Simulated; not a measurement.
# What PBE and r²SCAN cost for Ni7Ge4

The system is a crystal of composition Ni7Ge4. A run at the r²SCAN level (11 atoms, 10×10×10 k mesh) finished in 4.4 min, on 2 threads of an Intel Xeon 6975P-C (Granite Rapids). Every run below took under five minutes.

Cell: 11 atoms, space group Imm2, edges of 3.968, 6.374 and 6.374 Å, angles of 64.9°, 71.9° and 71.9°, 12.33 Å³ per atom. Single points with forces, stress, Bader charges and fields on a grid, computed with an electronic-structure code. Settings: plane waves to 500 eV with PAW; a 10×10×10 k mesh; no spin polarisation. Each one ran with 2 threads of an Intel Xeon 6975P-C (Granite Rapids).

| Method | Gap (eV) | Pressure (GPa) | Largest force (eV/Å) | Wall time |
| --- | --- | --- | --- | --- |
| PBE | none | 1.8 | 0.061 | 2.9 min |
| r²SCAN | none | −4.6 | 0.148 | 4.4 min |

No ratio is drawn from the two times, since the runs differ in settings.

The r²SCAN run was launched with `dft run input.yaml --threads 2 --pin off --max-ram 4096MiB --backend cpu --events-out ev --progress --plain --runs-dir out`.

Times are wall-clock times, each measured once on a host shared with other jobs, which makes it rough. The program was a development build of December 2026, and later builds may differ in speed. Results belong to these settings; their convergence is not shown here.
